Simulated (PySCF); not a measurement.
# What BP86 and PBE0 cost for C3H3N2

C3H3N2 (SMILES [c]1cn[nH]c1) has 8 atoms, and is taken here as neutral and with spin multiplicity 2. A run at the PBE0-D3(BJ)/def2-TZVP level (173 basis functions) needed 12 s in PySCF, on 1 thread of an Arm Neoverse V1. Every run below took under a minute.

Neighbour distances include: N–N 1.33 Å, C–N 1.33 to 1.36 Å, C–C 1.37 to 1.40 Å, N–H 1.01 Å. Single points, run with PySCF 2.14.0 (with in-house routines). Settings: def2-TZVP (173 functions); unrestricted; density fitting. Each run used 1 thread of an Arm Neoverse V1.

| Method | Energy (hartree) | Dipole (D) | Wall time |
| --- | --- | --- | --- |
| BP86-D3(BJ) | −225.60379 | 2.24 | 15 s |
| TPSS-D3(BJ) | −225.63933 | 2.23 | 40 s |
| HF | −224.21938 | 2.14 | 5.6 s |
| BHandHLYP | −225.44815 | 2.26 | 14 s |
| LC-ωPBE | −225.42979 | 2.30 | 24 s |
| PBE0-D3(BJ) | −225.33387 | 2.25 | 12 s |

On like hardware and at like settings, LC-ωPBE took about 1.5 times as long as BP86-D3(BJ). No ratio to BP86-D3(BJ) is drawn for TPSS-D3(BJ) or PBE0-D3(BJ), because of different settings or possibly different loads on the hosts. ⟨S²⟩ of the unrestricted determinant reaches 1.00, against 0.75 for a pure spin state.

Times are wall-clock times, each measured once on a host shared with other jobs, which makes it rough. Results belong to these settings; their convergence is not shown here.
